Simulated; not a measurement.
# How long does r²SCAN take for BSi2H4Cl?

BSi2H4Cl (SMILES B[Si](=[SiH2])Cl) has 8 atoms, and is taken here as neutral and with spin multiplicity 1. A run at the r²SCAN-D4/def2-SVP level (88 basis functions) took 1.6 s, on 1 thread of an Intel Xeon 6975P-C (Granite Rapids). Every run below took under ten seconds.

Neighbour distances include: Si–Cl 2.10 Å, Si–Si 2.22 Å, B–Si 1.88 Å, Si–H 1.47 Å. Single points, computed with an electronic-structure code. Hardware for each run: 1 thread of an Intel Xeon 6975P-C (Granite Rapids).
- r²SCAN-D4 (def2-SVP, 88 functions; no search from other starts): 1.6 s; energy −1065.94757 hartree, HOMO–LUMO gap 1.69 eV
- HF (STO-3G, 36 functions): 0.20 s; energy −1052.40885 hartree

No cost ratio is given, since the runs differ in settings.

The r²SCAN-D4/def2-SVP run was launched with `dft run input.yaml --threads 1 --pin off --max-ram 2610MiB --events-out events.jsonl --progress --plain --runs-dir runs`.

Times are wall-clock times, each measured once on a host shared with other jobs, which makes it rough. The program was a development build of December 2026, and later builds may differ in speed. Unless noted, its times include a search for a lower state from other starts. The results hold for the settings shown, and need not be converged.
